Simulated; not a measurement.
# How long does r²SCAN take for BGeSiF2?

BGeSiF2 (SMILES F[Si](F)[B]=[Ge]) has 5 atoms, and is taken here as neutral and with spin multiplicity 2. A run at the r²SCAN-D4/def2-SVP level (92 basis functions) needed 4.2 s, on 2 threads of an Arm Neoverse V2. Every run below took under ten seconds.

Neighbour distances: B–Ge 1.89 Å, Si–F 1.62 Å, B–Si 1.82 Å. Single points, run with an electronic-structure code. Settings: unrestricted. Each one ran with 2 threads of an Arm Neoverse V2.

| Method | Basis | Energy (hartree) | Wall time | Notes |
| --- | --- | --- | --- | --- |
| r²SCAN-D4 | def2-SVP (92 functions) | −2590.36507 | 4.2 s | no search from other starts |
| HF | STO-3G (42 functions) | −2557.65056 | 2.8 s |  |

No ratio is drawn from the two times, since the runs differ in settings. ⟨S²⟩ of the unrestricted determinant reaches 1.39, against 0.75 for a pure spin state.

The r²SCAN-D4/def2-SVP run was launched with `dft run input.yaml --threads 2 --pin off --max-ram 4350MiB --events-out events.jsonl --progress --plain --runs-dir runs`.

Each time is the wall time of a single run on a shared host, where other jobs can slow it. The program was a development build of December 2026, and later builds may differ in speed. Unless noted, its times include a search for a lower state from other starts. Results belong to these settings; their convergence is not shown here.
